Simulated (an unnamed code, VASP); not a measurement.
# CdZn15Ge16P32: PBEsol and HSE06

The system is a periodic cell of composition CdZn15Ge16P32. A run at the HSE06 level (64 atoms, 1×1×1 k mesh) took 20 s in the unnamed code, on one NVIDIA GB200 GPU and 8 threads of an Arm Neoverse V2.

Cell: 64 atoms, edges of 10.883, 10.882 and 10.722 Å, angles of 90°, 19.84 Å³ per atom. Single point with forces, populations and analysis of states, run with the unnamed code. Settings: plane waves to 420 eV with PAW; a 1×1×1 k mesh; no spin polarisation. HSE06 took 20 s on one NVIDIA GB200 GPU and 8 threads of an Arm Neoverse V2. Result: gap 1.96 eV, largest force 0.564 eV/Å.

The forces show that the atoms are well away from equilibrium.

The cell is the same as above. Single point with forces, stress and fields on a grid, run with VASP 6.6.1. Settings: plane waves to 550 eV with PAW (Cd, Ge_d, P, Zn); a 1×1×1 shifted k mesh; no spin polarisation; symmetry off. PBEsol result: gap 1.53 eV, pressure 0.1 GPa, largest force 0.049 eV/Å.

The HSE06 run was launched with `dft run in.yaml --threads 8 --pin off --max-ram 118750MiB --runs-dir r --events-out ev --progress --plain --backend cuda --devices 0, --max-vram 170GiB`.

Times are wall-clock times, each measured once on a host shared with other jobs, which makes it rough. Other jobs may have used the GPU too. The unnamed code was a development build of December 2026, and later builds may differ in speed. Gaps are read on the k mesh, which can miss the band edges. Results belong to these settings; their convergence is not shown here.
